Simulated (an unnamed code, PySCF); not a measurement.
C2H8GeOSi at 2 levels of theory: results, times and hardware

C2H8GeOSi (SMILES C=[CH][GeH2][O][SiH3]) has 13 atoms, and is taken here as neutral and with spin multiplicity 1. A run at the MP2/aug-cc-pVTZ level (431 basis functions) needed 28 s in the unnamed code, on 4 threads of an Arm Neoverse V1.

Neighbour distances include: Ge–O 1.78 Å, Ge–C 1.93 Å, Si–O 1.66 Å, C–C 1.34 Å. TDDFT calculation with polarisability, computed with PySCF 2.14.0 (with in-house routines). Settings: def2-SVPD (189 functions); density fitting; continuum solvent, chloroform; PBE0 (6 singlets). Result: lowest singlet excitation 6.07 eV, HOMO–LUMO gap 7.39 eV.

Another geometry was used too. Neighbour distances include: Ge–O 1.75 Å, Ge–C 1.95 Å, Si–O 1.62 Å, C–C 1.32 Å. Single point, computed with the unnamed code. Settings: aug-cc-pVTZ (431 functions). MP2 (17 frozen orbitals) took 28 s on 4 threads of an Arm Neoverse V1. Result: energy −2520.62129 hartree, correlation energy −0.91307 hartree.

The MP2/aug-cc-pVTZ run was launched with:
    dft run input.yaml --threads 4 --pin off --max-ram 10800MiB --backend cpu --events-out ev --progress --plain --runs-dir out

Times are wall-clock times, each measured once on a shared host, where other jobs can slow it. The unnamed code was a development build of December 2026, and later builds may differ in speed. Unless noted, its times include a search for a lower state from other starts. The results hold for the settings shown, and need not be converged.
